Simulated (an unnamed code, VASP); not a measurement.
# B4N4O at 2 levels of theory: results, times and hardware

The system is a slab of composition B4N4O. A run at the r²SCAN-D3(BJ) level (9 atoms, 12×12×1 k mesh) finished in 42 min in VASP, with 1 MPI rank on an Intel Xeon 6975P-C (Granite Rapids).

Cell: 9 atoms, edges of 2.506, 2.506 and 28.925 Å, angles of 90°, 90° and 120°. Single point with forces, stress and populations, run with VASP 6.6.1. Settings: plane waves to 580 eV with PAW (B, N, O); a 12×12×1 k mesh; spin-polarised. r²SCAN-D3(BJ) took 42 min with 1 MPI rank on an Intel Xeon 6975P-C (Granite Rapids). Result: no gap, largest force 0.095 eV/Å, net moment 2.00 μB.

The time of r²SCAN-D3(BJ) includes a first step with PBE, which took 7.8 min.

The cell is the same as above. Single point with forces, stress and populations, computed with the unnamed code. Settings: plane waves to 420 eV with PAW; a 12×12×1 k mesh; spin-polarised; PBE-D3(BJ). Result: no gap, largest force 0.122 eV/Å, net moment 1.98 μB.

Each step of the r²SCAN-D3(BJ) run was launched with `mpirun -np 1 vasp_std > vasp.out`.

Each time is the wall time of a single run on a host shared with other jobs, which makes it rough. The results hold for the settings shown, and need not be converged.
